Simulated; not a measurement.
How long does r²SCAN take for Sn7Si?

The system is a crystal of composition Sn7Si. A run at the r²SCAN level (8 atoms, 4×4×10 k mesh) took 88 s, on 1 thread of an Intel Xeon Platinum 8259CL (Cascade Lake). Every run below took under ten minutes.

Cell: 8 atoms, space group P-42m, edges of 8.159, 8.159 and 3.224 Å, angles of 90°, 26.83 Å³ per atom. Single points with forces and stress, computed with an electronic-structure code. Settings: a 4×4×10 k mesh; no spin polarisation. Hardware for each run: 1 thread of an Intel Xeon Platinum 8259CL (Cascade Lake).

Method  Basis        Gap (eV)  Pressure (GPa)  Largest force (eV/Å)  Wall time  Notes
PBE     PAW, 420 eV  none      0.0             0.001                 5.7 min    also bands on a path, DOS, Bader charges, populations and fields on a grid
r²SCAN  PAW, 500 eV  none      −1.4            0.051                 88 s

No cost ratio is given, since the runs differ in settings.

The r²SCAN run was launched with:
    dft run input.yaml --threads 1 --pin off --max-ram 2560MiB --backend cpu --events-out ev --progress --plain --runs-dir out

Times are wall-clock times, each measured once on a host shared with other jobs, which makes it rough. The times of the program are those of a development build of December 2026. Results belong to these settings; their convergence is not shown here.
